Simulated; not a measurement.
What HF and r²SCAN cost for CuTeOF

CuTeOF (SMILES F[Te+]1[O][Cu-]1) has 4 atoms, and is taken here as neutral and with spin multiplicity 1. A run at the r²SCAN-D4/def2-SVP level (85 basis functions) finished in 1.8 s, on 2 threads of an Arm Neoverse V1.

Neighbour distances: Cu–Te 2.43 Å, Te–F 2.01 Å, Te–O 1.92 Å, Cu–O 1.74 Å. Single points, run with an electronic-structure code. Each one ran with 2 threads of an Arm Neoverse V1.

Method     Basis                    Energy (hartree)  Wall time  Notes
r²SCAN-D4  def2-SVP (85 functions)  −2083.18958       1.8 s      no search from other starts; core potential
HF         STO-3G (55 functions)    −8339.26380       6.3 s

No cost ratio is given, since the runs differ in settings.

The r²SCAN-D4/def2-SVP run was launched with:
    dft run input.yaml --threads 2 --pin off --max-ram 4350MiB --events-out events.jsonl --progress --plain --runs-dir runs

Times are wall-clock times, each measured once on a shared host, where other jobs can slow it. The times of the program are those of a development build of December 2026. Unless noted, its times include a search for a lower state from other starts. The results hold for the settings shown, and need not be converged.
